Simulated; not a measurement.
# Timings for GeSiNHF2: HF and r²SCAN

GeSiNHF2 (SMILES N=[Si]=[Ge]([F])[F]) has 6 atoms, and is taken here as neutral and with spin multiplicity 1. A run at the r²SCAN-D4/def2-SVP level (97 basis functions) took 1.6 s, on 1 thread of an Intel Xeon 6975P-C (Granite Rapids). Every run below took under ten seconds.

Neighbour distances: Ge–Si 2.74 Å, Ge–F 1.87 Å, Si–N 1.59 Å, N–H 1.00 Å. Single points, run with an electronic-structure code. Each run used 1 thread of an Intel Xeon 6975P-C (Granite Rapids).

| Method | Basis | Energy (hartree) | HOMO–LUMO gap (eV) | Wall time | Notes |
| --- | --- | --- | --- | --- | --- |
| r²SCAN-D4 | def2-SVP (97 functions) | −2620.86939 | 3.95 | 1.6 s | no search from other starts |
| HF | STO-3G (43 functions) | −2587.63528 | – | 0.28 s |  |

No cost ratio is given, since the runs differ in settings.

The r²SCAN-D4/def2-SVP run was launched with `dft run input.yaml --threads 1 --pin off --max-ram 2610MiB --events-out events.jsonl --progress --plain --runs-dir runs`.

Times are wall-clock times, each measured once on a shared host, where other jobs can slow it. The program was a development build of December 2026, and later builds may differ in speed. Unless noted, its times include a search for a lower state from other starts. Results belong to these settings; their convergence is not shown here.
